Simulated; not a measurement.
# Timings for C4H5ClF2O2: r²SCAN, CCSD(T) and more

C4H5ClF2O2 (SMILES C=C(Cl)OC(F)(F)OC) has 14 atoms, and is taken here as neutral and with spin multiplicity 1. A run at the CCSD(T)/def2-SVP level (155 basis functions) finished in 70 s, on 4 threads of an Arm Neoverse V1. Every run below took under five minutes.

Neighbour distances include: C–Cl 1.74 Å, C–F 1.35 to 1.37 Å, C–O 1.35 to 1.43 Å, C–C 1.33 Å. Single points, computed with an electronic-structure code. Each one ran with 4 threads of an Arm Neoverse V1.

| Method | Basis | Energy (hartree) | Correlation energy (hartree) | Wall time | Notes |
| --- | --- | --- | --- | --- | --- |
| MP2 | def2-TZVPP (360 functions) | −964.47732 | −1.79586 | 14 s | 13 frozen orbitals |
| CCSD(T) | def2-SVP (155 functions) | −963.40823 | −1.48963 | 70 s | 13 frozen orbitals |

No ratio is drawn from the two times, since the runs differ in settings.

Another geometry was used too. Neighbour distances include: C–Cl 1.71 Å, C–F 1.35 to 1.38 Å, C–O 1.33 to 1.43 Å, C–C 1.32 Å. Single point, computed with an electronic-structure code. Settings: def2-SVP (155 functions); no search from other starts. r²SCAN-D4 took 2.3 s on 4 threads of an Arm Neoverse V1. Result: energy −964.93955 hartree.

The CCSD(T)/def2-SVP run was launched with `dft run input.yaml --threads 4 --pin off --max-ram 7830MiB --events-out events.jsonl --progress --plain --runs-dir runs`.

Each time is the wall time of a single run on a host shared with other jobs, which makes it rough. The times of the program are those of a development build of December 2026. Unless noted, its times include a search for a lower state from other starts. Results belong to these settings; their convergence is not shown here.
